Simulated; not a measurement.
# CH4BeSeSi: results and run times by method

CH4BeSeSi has 8 atoms, and is taken here as neutral and with spin multiplicity 3, which need not be its ground state. A run at the PBE0/def2-TZVPD level (195 basis functions) finished in 38 s, on 2 threads of an Arm Neoverse V1. Every run below took under a minute.

Neighbour distances include: Si–Se 2.35 Å, Be–Se 2.02 Å, Si–C 1.90 Å, Be–Si 2.31 Å. Single point, computed with an electronic-structure code. Settings: def2-TZVPD (195 functions); unrestricted. PBE0 took 38 s on 2 threads of an Arm Neoverse V1. Result: energy −2745.75583 hartree.

Another geometry was used too. Neighbour distances include: Si–Se 2.32 Å, Be–Se 2.02 Å, Si–C 1.92 Å, Be–Si 2.38 Å. Single point, computed with an electronic-structure code. Settings: def2-SVP (93 functions); unrestricted; no search from other starts. r²SCAN-D4 took 5.1 s on 2 threads of an Arm Neoverse V1. Result: energy −2745.71401 hartree.

The PBE0/def2-TZVPD run was launched with `dft run input.yaml --threads 2 --pin off --max-ram 4350MiB --events-out events.jsonl --progress --plain --runs-dir runs`.

Each time is the wall time of a single run on a host shared with other jobs, which makes it rough. The program was a development build of December 2026, and later builds may differ in speed. Unless noted, its times include a search for a lower state from other starts. Results belong to these settings; their convergence is not shown here.
